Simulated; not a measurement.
# What PBE and CCSD(T) cost for CH8O4Si2

CH8O4Si2 (SMILES CO[SiH](O)[SiH](O)O) has 15 atoms, and is taken here as neutral and with spin multiplicity 1. A run at the CCSD(T)/def2-TZVPP level (351 basis functions) needed 22 s, on one NVIDIA H100 GPU and 2 threads of an AMD EPYC 7R13 (Zen 3).

Neighbour distances include: Si–Si 2.35 Å, Si–O 1.64 to 1.65 Å, C–O 1.41 Å, Si–H 1.50 Å. Single points, computed with an electronic-structure code. Hardware for each run: one NVIDIA H100 GPU and 2 threads of an AMD EPYC 7R13 (Zen 3).

| Method | Basis | Energy (hartree) | Correlation energy (hartree) | HOMO–LUMO gap (eV) | Dipole (D) | Wall time | Notes |
| --- | --- | --- | --- | --- | --- | --- | --- |
| PBE-D4 | def2-TZVPP (351 functions) | −922.48899 | – | 4.89 | 0.42 | 9.5 s | also forces |
| r²SCAN-D4 | def2-TZVPP (351 functions) | −922.93833 | – | 5.53 | 0.42 | 13 s | also forces |
| PBE0-D4 | def2-TZVPP (351 functions) | −922.55215 | – | 7.07 | – | 9.0 s |  |
| ωB97M-V | def2-TZVPP (351 functions) | −923.00545 | – | 10.83 | 0.42 | 9.0 s | also forces |
| ωB97X-V | def2-TZVPP (351 functions) | −922.95361 | – | 11.38 | – | 11 s |  |
| B2PLYP | def2-TZVPP (351 functions) | −922.69113 | – | – | – | 11 s | 15 frozen orbitals |
| MP2 | def2-QZVPP (665 functions) | −921.72588 | −1.47602 | – | – | 11 s | 15 frozen orbitals |
| CCSD(T) | def2-TZVPP (351 functions) | −921.67346 | −1.45926 | – | – | 22 s | 15 frozen orbitals |

No ratio to PBE-D4/def2-TZVPP is drawn for the higher levels, because of different settings or a GPU on a shared host.

The CCSD(T)/def2-TZVPP run was launched with `dft run in.yaml --threads 2 --pin off --events-out ev --progress --plain --max-ram 32768MiB --backend cuda --devices 0, --max-vram 18GiB`.

Times are wall-clock times, each measured once on a shared host, where other jobs can slow it. Other jobs may have used the GPU too. The times of the program are those of a development build of December 2026. Unless noted, its times include a search for a lower state from other starts. Results belong to these settings; their convergence is not shown here.
